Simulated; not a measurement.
# The cost of calculations on C4H4BFN2

C4H4BFN2 (SMILES Bc1nccc(F)n1) has 12 atoms, and is taken here as neutral and with spin multiplicity 1. A run at the CCSD(T)/def2-SVP level (132 basis functions) finished in 33 s, on 2 threads of an Intel Xeon at 2.7 GHz. Every run below took under a minute.

Neighbour distances include: C–F 1.34 Å, C–N 1.32 to 1.36 Å, C–C 1.40 to 1.41 Å, B–C 1.57 Å. Single points, run with an electronic-structure code. Hardware for each run: 2 threads of an Intel Xeon at 2.7 GHz.
- MP2 (def2-TZVPP, 304 functions; 8 frozen orbitals): 15 s; energy −388.28612 hartree, correlation energy −1.34556 hartree
- CCSD(T) (def2-SVP, 132 functions; 8 frozen orbitals): 33 s; energy −387.65833 hartree, correlation energy −1.16599 hartree

No ratio is drawn from the two times, since the runs differ in settings.

Another geometry was used too. Neighbour distances include: C–F 1.34 Å, C–N 1.31 to 1.34 Å, C–C 1.39 Å, B–C 1.57 Å. Single point, computed with an electronic-structure code. Settings: def2-SVP (132 functions); no search from other starts. r²SCAN-D4 took 3.0 s on 2 threads of an Intel Xeon at 2.7 GHz. Result: energy −388.49129 hartree, HOMO–LUMO gap 2.94 eV.

The CCSD(T)/def2-SVP run was launched with `dft run input.yaml --threads 2 --pin off --max-ram 5220MiB --events-out events.jsonl --progress --plain --runs-dir runs`.

Each time is the wall time of a single run on a host shared with other jobs, which makes it rough. The program was a development build of December 2026, and later builds may differ in speed. Unless noted, its times include a search for a lower state from other starts. Results belong to these settings; their convergence is not shown here.
